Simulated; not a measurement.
# How long does r²SCAN take for CH2BO?

CH2BO has 5 atoms, and is taken here with a charge of +1 and with spin multiplicity 1. A run at the r²SCAN-D4/def2-SVP level (52 basis functions) needed 1.6 s, on 1 thread of an AMD EPYC (Zen 3). Every run below took under ten seconds.

Neighbour distances: C–O 1.13 Å, B–O 1.37 Å, B–H 1.17 Å. Single points, run with an electronic-structure code. Each one ran with 1 thread of an AMD EPYC (Zen 3).

| Method | Basis | Energy (hartree) | Wall time | Notes |
| --- | --- | --- | --- | --- |
| r²SCAN-D4 | def2-SVP (52 functions) | −138.76791 | 1.6 s | no search from other starts |
| HF | STO-3G (17 functions) | −136.48500 | 0.21 s |  |

No cost ratio is given, since the runs differ in settings.

The r²SCAN-D4/def2-SVP run was launched with `dft run input.yaml --threads 1 --pin off --max-ram 2610MiB --events-out events.jsonl --progress --plain --runs-dir runs`.

Each time is the wall time of a single run on a host shared with other jobs, which makes it rough. The program was a development build of December 2026, and later builds may differ in speed. Unless noted, its times include a search for a lower state from other starts. Results belong to these settings; their convergence is not shown here.
